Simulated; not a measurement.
Timings for YbRu2Ge2: PBE and r²SCAN

The system is a crystal of composition YbRu2Ge2. A relaxation of cell and atoms at the r²SCAN level (5 atoms, 9×9×9 k mesh) took 3.4 min, on 2 threads of an Intel Xeon 6975P-C (Granite Rapids). Every run below took under five minutes.

Starting cell: 5 atoms, space group I4/mmm, edges of 5.715 Å, angles of 136.9°, 136.9° and 62.7°, 17.25 Å³ per atom. Relaxations of cell and atoms, run with an electronic-structure code.

Method  Basis        k mesh  Relaxed volume (Å³/atom)  Gap (eV)  Net moment (μB)  Wall time  Hardware                                        Notes
PBE     PAW, 420 eV  6×6×6   18.10                     none      –                68 s       1 thread, Intel Xeon Platinum 8175M (Skylake)   no spin polarisation
r²SCAN  PAW, 500 eV  9×9×9   17.71                     none      0.25             3.4 min    2 threads, Intel Xeon 6975P-C (Granite Rapids)  spin-polarised

No cost ratio is given, since the runs differ in hardware and settings.

The r²SCAN run was launched with:
    dft run input.yaml --threads 2 --pin off --max-ram 5632MiB --backend cpu --events-out ev --progress --plain --runs-dir out

Each time is the wall time of a single run on a host shared with other jobs, which makes it rough. The times of the program are those of a development build of December 2026. With spin, its times can include a search for a lower state. Some runs may not have reached the lowest state. The results hold for the settings shown, and need not be converged.
